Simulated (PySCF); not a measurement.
# C5H6GeN2O at 2 levels of theory: results, times and hardware

C5H6GeN2O (SMILES O=Cc1nc[c]([GeH3])cn1) has 15 atoms, and is taken here as neutral and with spin multiplicity 1. An NMR calculation at the PBE0/pcSseg-1 level (207 basis functions) finished in 41 s in PySCF, on 1 thread of an AMD EPYC 7B13 (Zen 3).

Neighbour distances include: Ge–C 1.95 Å, C–O 1.20 Å, C–N 1.32 to 1.33 Å, C–C 1.39 to 1.49 Å. NMR calculations, computed with PySCF 2.14.0 (with in-house routines). Settings: density fitting. Each run used 1 thread of an AMD EPYC 7B13 (Zen 3).
- PBE0 (pcSseg-1, 207 functions; also field gradients and fields on a grid): 41 s; mean C shielding 19.7 ppm, mean H shielding 24.75 ppm, HOMO–LUMO gap 5.14 eV
- ωB97X-D (cc-pVDZ, 169 functions): 33 s; mean C shielding 38.4 ppm, mean H shielding 24.99 ppm, HOMO–LUMO gap 8.84 eV

No cost ratio is given, since the runs differ in settings.

Times are wall-clock times, each measured once on a host shared with other jobs, which makes it rough. Results belong to these settings; their convergence is not shown here.
